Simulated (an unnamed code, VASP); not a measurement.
# FeAl17N18: PBE and r²SCAN

The system is a supercell of composition FeAl17N18. A relaxation of the atoms at the r²SCAN level (36 atoms, 2×2×2 shifted k mesh) took 3.7 min in the unnamed code, on 8 threads of an AMD EPYC (Zen 3).

Starting cell: 36 atoms, edges of 7.331 Å, angles of 78.9°, 10.40 Å³ per atom. Relaxation of the atoms, run with the unnamed code. Further output: populations. Settings: plane waves to 500 eV with PAW; a 2×2×2 shifted k mesh; spin-polarised. r²SCAN took 3.7 min on 8 threads of an AMD EPYC (Zen 3). Result: gap 2.24 eV, net moment 5.00 μB.

Another structure of this composition: 36 atoms, edges of 7.388 Å, angles of 78.9°, 10.65 Å³ per atom. Single point with forces, stress and populations, computed with VASP 6.6.1. Settings: plane waves to 520 eV with PAW (Al, Fe, N); a 2×2×2 shifted k mesh; spin-polarised; PBE, with 1 MPI rank on an Intel Xeon. Result: gap 1.27 eV, pressure 1.0 GPa, largest force 0.041 eV/Å, net moment 5.00 μB.

The r²SCAN run was launched with `dft run input.yaml --threads 8 --pin off --max-ram 20480MiB --backend cpu --events-out ev --progress --plain --runs-dir out`.

Times are wall-clock times, each measured once on a shared host, where other jobs can slow it. The unnamed code was a development build of December 2026, and later builds may differ in speed. With spin, its times can include a search for a lower state. Gaps lie between the cell's highest filled and lowest empty level on the k mesh. Some runs may not have reached the lowest state. The results hold for the settings shown, and need not be converged.
